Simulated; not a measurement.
# How long does HSE06 take for Al48O71Cl?

The system is a supercell of composition Al48O71Cl with a charge of +1 per cell. A run at the HSE06 level (120 atoms, 1×1×1 shifted k mesh) took 51 s, on one NVIDIA H100 GPU and 4 threads of an AMD EPYC 7R13 (Zen 3). Every run below took under a minute.

Cell: 120 atoms, edges of 9.548, 9.548 and 13.014 Å, angles of 90°, 90° and 120°, 8.56 Å³ per atom. Single points with forces, populations and analysis of states, computed with an electronic-structure code. Settings: a 1×1×1 shifted k mesh; no spin polarisation; symmetry off. Hardware for each run: one NVIDIA H100 GPU and 4 threads of an AMD EPYC 7R13 (Zen 3).

| Method | Basis | Gap (eV) | Largest force (eV/Å) | Wall time |
| --- | --- | --- | --- | --- |
| r²SCAN | PAW, 500 eV | 8.12 | 0.139 | 16 s |
| HSE06 | PAW, 420 eV | 9.13 | 0.159 | 51 s |

No cost ratio is given, since the runs differ in settings.

The HSE06 run was launched with `dft run in.yaml --threads 4 --pin off --max-ram 61750MiB --runs-dir r --events-out ev --progress --plain --backend cuda --devices 0, --max-vram 37GiB`.

Times are wall-clock times, each measured once on a shared host, where other jobs can slow it. Other jobs may have used the GPU too. The times of the program are those of a development build of December 2026. Gaps lie between the cell's highest filled and lowest empty level on the k mesh. The 1×1×1 mesh is coarse, and a denser one would cost more. Results belong to these settings; their convergence is not shown here.
